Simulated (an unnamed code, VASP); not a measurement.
Zr10: results and run times by method

The system is a slab of composition Zr10. A relaxation of the atoms at the r²SCAN level (10 atoms, 11×7×1 k mesh) took 6.4 min in the unnamed code, on 2 threads of an Intel Xeon Platinum 8259CL (Cascade Lake).

Starting cell: 10 atoms, edges of 3.246, 5.150 and 27.183 Å, angles of 90°. Relaxation of the atoms, computed with the unnamed code. Further output: fields on a grid. Settings: plane waves to 500 eV with PAW; an 11×7×1 k mesh; no spin polarisation. r²SCAN took 6.4 min on 2 threads of an Intel Xeon Platinum 8259CL (Cascade Lake). Result: no gap.

Another structure of this composition: 10 atoms, edges of 3.143, 5.092 and 26.794 Å, angles of 90°. Single point with forces and stress, computed with VASP 6.6.1. Settings: plane waves to 520 eV with PAW (Zr_sv); an 11×7×1 k mesh; no spin polarisation; LDA. Result: no gap, largest force 0.012 eV/Å.

The r²SCAN run was launched with:
    dft run input.yaml --threads 2 --pin off --max-ram 5120MiB --backend cpu --events-out ev --progress --plain --runs-dir out

Each time is the wall time of a single run on a shared host, where other jobs can slow it. The unnamed code was a development build of December 2026, and later builds may differ in speed. The results hold for the settings shown, and need not be converged.
